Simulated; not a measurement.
# InHBr2: results and run times by method

InHBr2 has 4 atoms, and is taken here with a charge of −1 and with spin multiplicity 2. A run at the PBE0/def2-TZVPD level (179 basis functions) took 6.9 s, on 2 threads of an Arm Neoverse V2. Every run below took under a minute.

Neighbour distances: In–Br 2.45 Å, In–H 1.70 Å. Single point with forces, run with an electronic-structure code. Settings: x2c-TZVPPall (170 functions); unrestricted. r²SCAN0 took 25 s on 4 threads of an Arm Neoverse V2. Result: energy −11094.24410 hartree.

Another geometry was used too. Neighbour distances: In–Br 2.47 Å, In–H 1.71 Å. Single point, computed with an electronic-structure code. Settings: def2-TZVPD (179 functions); unrestricted; no search from other starts; core potential. PBE0 took 6.9 s on 2 threads of an Arm Neoverse V2. Result: energy −5338.57671 hartree.

The PBE0/def2-TZVPD run was launched with `dft run input.yaml --threads 2 --pin off --max-ram 5220MiB --events-out events.jsonl --progress --plain --runs-dir runs`.

Each time is the wall time of a single run on a shared host, where other jobs can slow it. The program was a development build of December 2026, and later builds may differ in speed. Unless noted, its times include a search for a lower state from other starts. Results belong to these settings; their convergence is not shown here.
